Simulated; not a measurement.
# Timings for CoGa64O96: PBE and r²SCAN

The system is a supercell of composition CoGa64O96 with a charge of +1 per cell. A run at the r²SCAN level (161 atoms, 1×1×1 k mesh) finished in 7.2 s, on one NVIDIA H100 GPU and 4 threads of an AMD EPYC 7R13 (Zen 3).

Cell: 161 atoms, edges of 12.456, 12.333 and 11.754 Å, angles of 90°, 103.7° and 90°, 10.90 Å³ per atom. Single points with forces, computed with an electronic-structure code. Settings: a 1×1×1 k mesh; spin-polarised; total moment held. Each one ran with one NVIDIA H100 GPU and 4 threads of an AMD EPYC 7R13 (Zen 3).

| Method | Basis | Gap (eV) | Largest force (eV/Å) | Net moment (μB) | Wall time | Notes |
| --- | --- | --- | --- | --- | --- | --- |
| PBE | PAW (an earlier set), 420 eV | 0.36 | 0.030 | 2.00 | 3.0 s | started from an earlier run |
| r²SCAN | PAW (an earlier set), 500 eV | 0.50 | – | 2.00 | 7.2 s |  |

No ratio is drawn from the two times, since the runs differ in settings.

Each time is the wall time of a single run on a shared host, where other jobs can slow it. Other jobs may have used the GPU too. The times of the program are those of a development build of December 2026. With spin, its times can include a search for a lower state. Gaps lie between the cell's highest filled and lowest empty level on the k mesh. Some runs may not have reached the lowest state. The results hold for the settings shown, and need not be converged.
